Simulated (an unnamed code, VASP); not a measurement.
# How long does r²SCAN take for Mg3Ni2Ga?

The system is a periodic cell of composition Mg3Ni2Ga. A run at the r²SCAN level (24 atoms, 5×5×5 k mesh) needed 9.9 min in the unnamed code, on 2 threads of an Arm Neoverse N1.

Cell: 24 atoms, space group Fd-3m, edges of 8.124 Å, angles of 60°, 15.80 Å³ per atom. Single point with forces, stress, populations and field gradients, run with VASP 6.6.1. Settings: plane waves to 520 eV with PAW (Ga_d, Mg, Ni); a 5×5×5 k mesh; spin-polarised; PBE. Result: no gap, pressure 0.6 GPa, largest force 0.036 eV/Å.

Cell: 24 atoms, space group Fd-3m, edges of 8.124 Å, angles of 60°, 15.80 Å³ per atom. Single point with forces, stress, populations and field gradients, computed with the unnamed code. Settings: plane waves to 500 eV with PAW; a 5×5×5 k mesh; spin-polarised. r²SCAN took 9.9 min on 2 threads of an Arm Neoverse N1. Result: no gap, pressure −2.1 GPa, largest force 0.273 eV/Å.

The r²SCAN run was launched with `dft run input.yaml --threads 2 --pin off --max-ram 5120MiB --backend cpu --events-out ev --progress --plain --runs-dir out`.

Times are wall-clock times, each measured once on a shared host, where other jobs can slow it. The times of the unnamed code are those of a development build of December 2026. With spin, its times can include a search for a lower state. Some runs may not have reached the lowest state. The results hold for the settings shown, and need not be converged.
